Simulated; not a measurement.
# C4H9Cl at 2 levels of theory: results, times and hardware

C4H9Cl has 14 atoms, and is taken here with a charge of −1 and with spin multiplicity 2. A run at the PBE0/def2-SVPD level (179 basis functions) needed 8.1 s, on 2 threads of an Arm Neoverse V2. Every run below took under ten seconds.

Neighbour distances: C–Cl 1.85 Å, C–C 1.53 Å, C–H 1.10 Å. Single point, run with an electronic-structure code. Settings: def2-SVPD (179 functions); unrestricted; no search from other starts. PBE0 took 8.1 s on 2 threads of an Arm Neoverse V2. Result: energy −617.41287 hartree.

Another geometry was used too. Neighbour distances: C–Cl 1.91 Å, C–C 1.59 Å, C–H 1.15 Å. The geometry need not be a minimum. Single point with forces, run with an electronic-structure code. Settings: def2-mTZVP (125 functions); unrestricted. BLYP-D4 took 4.3 s on 4 threads of an Intel Xeon 6975P-C (Granite Rapids). Result: energy −617.94480 hartree.

The PBE0/def2-SVPD run was launched with `dft run input.yaml --threads 2 --pin off --max-ram 4350MiB --events-out events.jsonl --progress --plain --runs-dir runs`.

Times are wall-clock times, each measured once on a host shared with other jobs, which makes it rough. The times of the program are those of a development build of December 2026. Unless noted, its times include a search for a lower state from other starts. The results hold for the settings shown, and need not be converged.
